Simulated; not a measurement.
# GaSnHSO at 2 levels of theory: results, times and hardware

GaSnHSO has 5 atoms, and is taken here as neutral and with spin multiplicity 1. A run at the r²SCAN-D4/def2-SVP level (95 basis functions) took 3.3 s, on 1 thread of an Arm Neoverse V1.

Neighbour distances include: Sn–S 2.42 Å, Sn–O 2.53 Å, Ga–O 1.78 Å, S–O 1.74 Å. Single points, run with an electronic-structure code. Each one ran with 1 thread of an Arm Neoverse V1.
- r²SCAN-D4 (def2-SVP, 95 functions; no search from other starts; core potential): 3.3 s; energy −2612.75233 hartree
- HF (STO-3G, 60 functions): 5.4 s; energy −8331.70853 hartree

No ratio is drawn from the two times, since the runs differ in settings.

The r²SCAN-D4/def2-SVP run was launched with `dft run input.yaml --threads 1 --pin off --max-ram 2610MiB --events-out events.jsonl --progress --plain --runs-dir runs`.

Each time is the wall time of a single run on a host shared with other jobs, which makes it rough. The program was a development build of December 2026, and later builds may differ in speed. Unless noted, its times include a search for a lower state from other starts. The results hold for the settings shown, and need not be converged.
